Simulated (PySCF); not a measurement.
# What PBE and B3LYP cost for CH6BOP

CH6BOP (SMILES COBP) has 10 atoms, and is taken here as neutral and with spin multiplicity 1. An NMR calculation at the B3LYP/pcSseg-2 level (235 basis functions) needed 19 s in PySCF, on 1 thread of an Arm Neoverse V1. Every run below took under a minute.

Neighbour distances include: B–P 1.93 Å, C–O 1.41 Å, B–O 1.34 Å, P–H 1.42 to 1.43 Å. NMR calculations, computed with PySCF 2.14.0 (with in-house routines). Settings: pcSseg-2 (235 functions); density fitting. Each run used 1 thread of an Arm Neoverse V1.

| Method | Mean C shielding (ppm) | Mean H shielding (ppm) | HOMO–LUMO gap (eV) | Wall time |
| --- | --- | --- | --- | --- |
| KT2 | 122.9 | 27.40 | 4.64 | 29 s |
| PBE | 118.7 | 27.34 | 4.57 | 28 s |
| B3LYP | 119.9 | 27.68 | 6.23 | 19 s |
| LC-ωPBE | 129.1 | 27.62 | 11.49 | 31 s |
| PBE0 | 125.1 | 27.51 | 6.65 | 18 s |

On like hardware and at like settings, PBE0 took about 0.62 times as long as PBE. A ratio under one can come from fewer iterations or a quieter host.

Times are wall-clock times, each measured once on a shared host, where other jobs can slow it. The results hold for the settings shown, and need not be converged.
